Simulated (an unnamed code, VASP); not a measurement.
BeLu2Se4 at 2 levels of theory: results, times and hardware

The system is a crystal of composition BeLu2Se4. A relaxation of cell and atoms at the r²SCAN+rVV10 level (7 atoms, 6×6×6 k mesh) took 2.1 min in the unnamed code, on 4 threads of an Arm Neoverse V1.

Starting cell: 7 atoms, space group I4/mmm, edges of 6.598 Å, angles of 130.2°, 130.2° and 73.1°, 23.37 Å³ per atom. Relaxation of cell and atoms, run with the unnamed code. Settings: plane waves to 500 eV with PAW; a 6×6×6 k mesh; no spin polarisation. r²SCAN+rVV10 took 2.1 min on 4 threads of an Arm Neoverse V1. Result: relaxed volume 23.91 Å³/atom, gap 0.24 eV.

The cell is the same as at the start above. Single point with forces and stress, computed with VASP 6.6.1. Settings: plane waves to 600 eV with PAW (Be, Lu, Se); a 6×6×6 k mesh; no spin polarisation; PBEsol with 1 MPI rank on an AMD EPYC (Zen 5). Result: no gap, pressure 0.3 GPa, largest force 0.009 eV/Å.

The r²SCAN+rVV10 run was launched with:
    dft run input.yaml --threads 4 --pin off --max-ram 4608MiB --backend cpu --events-out ev --progress --plain --runs-dir out

Each time is the wall time of a single run on a host shared with other jobs, which makes it rough. The unnamed code was a development build of December 2026, and later builds may differ in speed. Gaps are read on the k mesh, which can miss the band edges. The results hold for the settings shown, and need not be converged.
